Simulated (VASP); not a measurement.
# What PBE and r²SCAN cost for Mg2O2

The system is a slab of composition Mg2O2. A run at the r²SCAN-D3(BJ) level (4 atoms, 9×9×1 k mesh) took 4.8 min in VASP, with 1 MPI rank on an Intel Xeon Platinum 8481C (Sapphire Rapids). Every run below took under five minutes.

Cell: 4 atoms, edges of 3.295, 3.295 and 17.500 Å, angles of 90°, 90° and 120°. Single points with forces and stress, computed with VASP 6.6.1. Settings: a 9×9×1 k mesh; no spin polarisation. Each one ran with 1 MPI rank on an Intel Xeon Platinum 8481C (Sapphire Rapids).
- PBE-D3(BJ) (plane waves to 520 eV with PAW (Mg, O); also fields on a grid): 2.4 min; gap 2.87 eV, largest force 0.101 eV/Å
- r²SCAN-D3(BJ) (plane waves to 580 eV with PAW (Mg, O)): 4.8 min; gap 3.40 eV, largest force 0.088 eV/Å

No ratio is drawn from the two times, since the runs differ in settings. The time of r²SCAN-D3(BJ) includes a first step with PBE, which took 75 s.

Each step of the r²SCAN-D3(BJ) run was launched with `mpirun -np 1 vasp_std > vasp.out`.

Times are wall-clock times, each measured once on a host shared with other jobs, which makes it rough. Gaps lie between the cell's highest filled and lowest empty level on the k mesh. Results belong to these settings; their convergence is not shown here.
